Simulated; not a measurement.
# How long does r²SCAN take for BGeH2OF?

BGeH2OF has 6 atoms, and is taken here as neutral and with spin multiplicity 1. A run at the r²SCAN-D4/def2-SVP level (84 basis functions) finished in 1.1 s, on 1 thread of an Intel Xeon 6975P-C (Granite Rapids). Every run below took under ten seconds.

Neighbour distances: Ge–F 1.83 Å, B–O 1.19 Å, Ge–H 1.68 Å, B–H 1.14 Å. No bond of normal length joins BHO and GeHF, which come within 2.38 Å. Single points, run with an electronic-structure code. Hardware for each run: 1 thread of an Intel Xeon 6975P-C (Granite Rapids).
- r²SCAN-D4 (def2-SVP, 84 functions; no search from other starts): 1.1 s; energy −2277.63965 hartree, HOMO–LUMO gap 3.64 eV
- HF (STO-3G, 35 functions): 0.24 s; energy −2249.14775 hartree

No cost ratio is given, since the runs differ in settings.

The r²SCAN-D4/def2-SVP run was launched with `dft run input.yaml --threads 1 --pin off --max-ram 2610MiB --events-out events.jsonl --progress --plain --runs-dir runs`.

Each time is the wall time of a single run on a host shared with other jobs, which makes it rough. The times of the program are those of a development build of December 2026. Unless noted, its times include a search for a lower state from other starts. The results hold for the settings shown, and need not be converged.
